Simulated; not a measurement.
The cost of calculations on Li31GeF32

The system is a supercell of composition Li31GeF32. A run at the HSE06 level (64 atoms, 1×1×1 shifted k mesh) finished in 3.2 min, on 7 threads of an Arm Neoverse V2.

Cell: 64 atoms, edges of 8.015 Å, angles of 90°, 8.05 Å³ per atom. Single point with forces, populations and analysis of states, run with an electronic-structure code. Settings: plane waves to 420 eV with PAW; a 1×1×1 shifted k mesh; spin-polarised; symmetry off. HSE06 took 3.2 min on 7 threads of an Arm Neoverse V2. Result: gap 2.38 eV, largest force 0.115 eV/Å, net moment 1.00 μB.

Starting cell: 64 atoms, edges of 8.015 Å, angles of 90°, 8.05 Å³ per atom. Its atoms' positions may differ from those above. Relaxation of the atoms, run with an electronic-structure code. Further output: populations. Settings: plane waves to 420 eV with PAW; a 1×1×1 shifted k mesh; spin-polarised; symmetry off. PBEsol took 54 s on 7 threads of an Arm Neoverse V2. Result: gap 1.02 eV, net moment 1.00 μB.

The HSE06 run was launched with:
    dft run in.yaml --threads 7 --pin off --max-ram 13300MiB --runs-dir r --events-out ev --progress --plain

Times are wall-clock times, each measured once on a host shared with other jobs, which makes it rough. The program was a development build of December 2026, and later builds may differ in speed. With spin, its times can include a search for a lower state. Gaps lie between the cell's highest filled and lowest empty level on the k mesh. The 1×1×1 mesh is coarse, and a denser one would cost more. The results hold for the settings shown, and need not be converged.
